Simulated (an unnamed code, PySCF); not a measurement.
How long does CCSD(T) take for C3H9OPSi2?

C3H9OPSi2 (SMILES CC#C[SiH](P)O[SiH3]) has 16 atoms, and is taken here as neutral and with spin multiplicity 1. A run at the CCSD(T)/def2-SVP level (155 basis functions) took 28 s in the unnamed code, on 4 threads of an Arm Neoverse V1.

Neighbour distances include: Si–P 2.27 Å, Si–O 1.66 Å, Si–C 1.83 Å, C–C 1.22 to 1.46 Å. Single points, computed with the unnamed code. Each run used 4 threads of an Arm Neoverse V1.

Method   Basis                       Energy (hartree)  Correlation energy (hartree)  Wall time  Notes
MP2      def2-TZVPP (376 functions)  −1113.58962       −1.10521                      11 s       19 frozen orbitals
CCSD(T)  def2-SVP (155 functions)    −1112.92101       −0.99504                      28 s       19 frozen orbitals

No cost ratio is given, since the runs differ in settings.

Another geometry was used too. Neighbour distances include: Si–P 2.25 Å, Si–O 1.62 Å, Si–C 1.85 Å, C–C 1.21 to 1.44 Å. NMR calculation with field gradients, run with PySCF 2.14.0 (with in-house routines). Settings: pcSseg-1 (185 functions); density fitting; PBE0. Result: mean C shielding 117.8 ppm, mean H shielding 28.40 ppm, HOMO–LUMO gap 7.00 eV.

Neighbour distances include: Si–P 2.25 Å, Si–O 1.62 Å, Si–C 1.85 Å, C–C 1.21 to 1.44 Å. Single point, run with the unnamed code. Settings: def2-SVP (155 functions); no search from other starts. r²SCAN-D4 took 2.1 s on 4 threads of an Arm Neoverse V1. Result: energy −1114.69680 hartree.

The CCSD(T)/def2-SVP run was launched with:
    dft run input.yaml --threads 4 --pin off --max-ram 7830MiB --events-out events.jsonl --progress --plain --runs-dir runs

Times are wall-clock times, each measured once on a host shared with other jobs, which makes it rough. The times of the unnamed code are those of a development build of December 2026. Unless noted, its times include a search for a lower state from other starts. The results hold for the settings shown, and need not be converged.
